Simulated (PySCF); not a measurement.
# Timings for C5H6O: PBE0, B3LYP and more

C5H6O (SMILES C=C1CC1C=O) has 12 atoms, and is taken here as neutral and with spin multiplicity 1. An NMR calculation at the B3LYP/pcSseg-1 level (132 basis functions) took 13 s in PySCF, on 1 thread of an Arm Neoverse V1. Every run below took under a minute.

Neighbour distances: C–O 1.20 Å, C–C 1.31 to 1.53 Å, C–H 1.08 to 1.11 Å. NMR calculations, computed with PySCF 2.14.0 (with in-house routines). Settings: pcSseg-1 (132 functions); density fitting. Hardware for each run: 1 thread of an Arm Neoverse V1.
- B3LYP: 13 s; mean C shielding 82.6 ppm, mean H shielding 27.47 ppm, HOMO–LUMO gap 6.09 eV
- PBE0 (also field gradients): 12 s; mean C shielding 87.9 ppm, mean H shielding 27.29 ppm, HOMO–LUMO gap 6.58 eV
- ωB97X: 16 s; mean C shielding 91.0 ppm, mean H shielding 27.48 ppm, HOMO–LUMO gap 11.31 eV

No ratio to B3LYP is drawn for PBE0, since the runs differ in settings.

Each time is the wall time of a single run on a shared host, where other jobs can slow it. The results hold for the settings shown, and need not be converged.
